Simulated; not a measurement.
# What HF and PBE0 cost for GaNH5

GaNH5 has 7 atoms, and is taken here as neutral and with spin multiplicity 2. A geometry optimisation at the PBE0/def2-SVP level (71 basis functions) finished in 39 s, on 2 threads of an Arm Neoverse V2. Every run below took under a minute.

Neighbour distances at the start: Ga–H 1.57 Å, N–H 1.04 Å. No bond of normal length joins GaH3 and NH2, which come within 2.26 Å. Geometry optimisation, computed with an electronic-structure code. Settings: def2-SVP (71 functions); unrestricted. PBE0 took 39 s on 2 threads of an Arm Neoverse V2. Result: energy −1981.92230 hartree, dipole 3.10 D.

Neighbour distances at the start: Ga–H 1.57 to 1.58 Å, N–H 1.02 Å. No bond of normal length joins GaH3 and NH2, which come within 2.28 Å. Geometry optimisation, run with an electronic-structure code. Settings: def2-SVP (71 functions); unrestricted. HF took 35 s on 1 thread of an Intel Xeon 6975P-C (Granite Rapids). Result: energy −1980.23220 hartree, dipole 2.22 D.

The PBE0 run was launched with `dft run input.yaml --threads 2 --pin off --max-ram 3072MiB --backend cpu --events-out ev --progress --plain --runs-dir out`.

Each time is the wall time of a single run on a shared host, where other jobs can slow it. The program was a development build of December 2026, and later builds may differ in speed. Unless noted, its times include a search for a lower state from other starts. Results belong to these settings; their convergence is not shown here.
